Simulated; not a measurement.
The cost of calculations on C3H9NaSi

C3H9NaSi has 14 atoms, and is taken here as neutral and with spin multiplicity 1. A run at the r²SCAN-D4/def2-SVP level (120 basis functions) finished in 6.6 s, on 2 threads of an Intel Xeon at 2.5 GHz (Skylake/Cascade Lake). Every run below took under ten seconds.

Neighbour distances include: Na–Si 2.83 Å, Si–C 1.92 Å, Na–C 2.82 Å, C–C 1.52 to 1.53 Å. Single points, computed with an electronic-structure code. Each run used 2 threads of an Intel Xeon at 2.5 GHz (Skylake/Cascade Lake).

Method     Basis                     Energy (hartree)  Wall time  Notes
r²SCAN-D4  def2-SVP (120 functions)  −571.01444        6.6 s      no search from other starts
HF         STO-3G (42 functions)     −562.74425        0.68 s

No cost ratio is given, since the runs differ in settings.

The r²SCAN-D4/def2-SVP run was launched with:
    dft run input.yaml --threads 2 --pin off --max-ram 4350MiB --events-out events.jsonl --progress --plain --runs-dir runs

Each time is the wall time of a single run on a shared host, where other jobs can slow it. The times of the program are those of a development build of December 2026. Unless noted, its times include a search for a lower state from other starts. The results hold for the settings shown, and need not be converged.
